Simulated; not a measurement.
The cost of calculations on CH5GeInO

CH5GeInO has 9 atoms, and is taken here as neutral and with spin multiplicity 1. A run at the CCSD(T)/def2-SVP level (111 basis functions) finished in 19 s, on 2 threads of an Intel Xeon at 2.7 GHz. Every run below took under a minute.

Neighbour distances include: In–O 2.52 Å, In–C 2.40 Å, Ge–O 1.86 Å, Ge–C 1.91 Å. Single points, run with an electronic-structure code. Settings: core potential. Each one ran with 2 threads of an Intel Xeon at 2.7 GHz.

Method   Basis                       Energy (hartree)  Correlation energy (hartree)  Wall time  Notes
MP2      def2-TZVPP (230 functions)  −2381.25330       −0.95521                      9.0 s      15 frozen orbitals
CCSD(T)  def2-SVP (111 functions)    −2380.57756       −0.68820                      19 s       15 frozen orbitals

No cost ratio is given, since the runs differ in settings.

Another geometry was used too. Neighbour distances include: In–O 2.53 Å, In–C 2.50 Å, Ge–O 1.88 Å, Ge–C 1.93 Å. Single point, computed with an electronic-structure code. Settings: def2-SVP (111 functions); no search from other starts; core potential. r²SCAN-D4 took 2.1 s on 2 threads of an Intel Xeon at 2.7 GHz. Result: energy −2383.14655 hartree.

The CCSD(T)/def2-SVP run was launched with:
    dft run input.yaml --threads 2 --pin off --max-ram 4350MiB --events-out events.jsonl --progress --plain --runs-dir runs

Times are wall-clock times, each measured once on a host shared with other jobs, which makes it rough. The program was a development build of December 2026, and later builds may differ in speed. Unless noted, its times include a search for a lower state from other starts. The results hold for the settings shown, and need not be converged.
